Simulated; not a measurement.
# How long does PBE0 take for BNH4S2?

BNH4S2 has 8 atoms, and is taken here with a charge of −1 and with spin multiplicity 2. A run at the PBE0/def2-TZVPD level (202 basis functions) finished in 6.6 s, on 2 threads of an Intel Xeon at 2.7 GHz. Every run below took under a minute.

Neighbour distances: B–S 1.84 Å, B–N 1.40 Å, S–H 1.35 Å, N–H 1.01 Å. Single point, run with an electronic-structure code. Settings: def2-TZVPD (202 functions); unrestricted; no search from other starts. PBE0 took 6.6 s on 2 threads of an Intel Xeon at 2.7 GHz. Result: energy −878.16276 hartree.

Another geometry was used too. Neighbour distances: B–S 1.82 Å, B–N 1.40 Å, S–H 1.34 Å, N–H 1.00 to 1.01 Å. Single point with forces, run with an electronic-structure code. Settings: x2c-TZVPPall (202 functions); restricted open-shell. RPBE-D3(BJ)-ATM took 19 s on 2 threads of an AMD EPYC 7R13 (Zen 3). Result: energy −880.70182 hartree.

The PBE0/def2-TZVPD run was launched with `dft run input.yaml --threads 2 --pin off --max-ram 4350MiB --events-out events.jsonl --progress --plain --runs-dir runs`.

Times are wall-clock times, each measured once on a shared host, where other jobs can slow it. The times of the program are those of a development build of December 2026. Unless noted, its times include a search for a lower state from other starts. The results hold for the settings shown, and need not be converged.
